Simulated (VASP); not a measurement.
# What PBEsol and HSE06 cost for Cs8Pb5Sn3Br24

The system is a periodic cell of composition Cs8Pb5Sn3Br24. A run at the HSE06 level (40 atoms, 1×1×1 k mesh) took 7.2 min in VASP, on one NVIDIA H100 GPU and 1 MPI rank on an AMD EPYC 7R13 (Zen 3). Every run below took under ten minutes.

Cell: 40 atoms, edges of 11.549 Å, angles of 90°, 38.51 Å³ per atom. Single points with forces and stress, computed with VASP 6.6.1. Settings: no spin polarisation.

| Method | Basis | k mesh | Gap (eV) | Pressure (GPa) | Largest force (eV/Å) | Wall time | Hardware | Notes |
| --- | --- | --- | --- | --- | --- | --- | --- | --- |
| PBEsol | PAW (Br, Cs_sv, Pb_d, Sn_d), 500 eV | 1×1×1 shifted | 2.59 | 0.0 | 0.032 | 6.0 min | 1 MPI rank, Intel Xeon 6975P-C (Granite Rapids) | symmetry off; also fields on a grid |
| HSE06 | PAW (Br, Cs_sv, Pb_d, Sn_d), 520 eV | 1×1×1 | 1.85 | 2.3 | 0.284 | 7.2 min | 1 × NVIDIA H100 + 1 MPI rank, AMD EPYC 7R13 (Zen 3) | PRECFOCK = Fast |

No cost ratio is given, since the runs differ in hardware and settings. The time of HSE06 includes a first step with PBE, which took 83 s. A busy host probably lengthened the run of PBEsol.

Each step of the HSE06 run was launched with `mpirun -np 1 vasp_gam > vasp.out`.

Each time is the wall time of a single run on a host shared with other jobs, which makes it rough. Other jobs may have used the GPU too. Gaps are read on the k mesh, which can miss the band edges. Results belong to these settings; their convergence is not shown here.
